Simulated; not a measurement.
# The cost of calculations on Gd2C

The system is a crystal of composition Gd2C. A relaxation of cell and atoms at the r²SCAN level (3 atoms, 15×15×15 k mesh) finished in 7.9 min, on 1 thread of an Intel Xeon 6975P-C (Granite Rapids).

Starting cell: 3 atoms, space group R-3m, edges of 6.480 Å, angles of 32.7°, 23.53 Å³ per atom. Relaxations of cell and atoms, computed with an electronic-structure code. Further output: populations. Settings: a 15×15×15 k mesh; spin-polarised.

| Method | Basis | Relaxed volume (Å³/atom) | Gap (eV) | Net moment (μB) | Wall time | Hardware |
| --- | --- | --- | --- | --- | --- | --- |
| PBE | PAW, 420 eV | 23.76 | none | 15.23 | 14 min | 1 thread, Arm Neoverse V1 |
| r²SCAN | PAW, 500 eV | 23.59 | none | 15.50 | 7.9 min | 1 thread, Intel Xeon 6975P-C (Granite Rapids) |

No ratio is drawn from the two times, since the runs differ in hardware and settings.

The r²SCAN run was launched with `dft run input.yaml --threads 1 --pin off --max-ram 2560MiB --backend cpu --events-out ev --progress --plain --runs-dir out`.

Times are wall-clock times, each measured once on a shared host, where other jobs can slow it. The times of the program are those of a development build of December 2026. With spin, its times can include a search for a lower state. Some runs may not have reached the lowest state. Results belong to these settings; their convergence is not shown here.
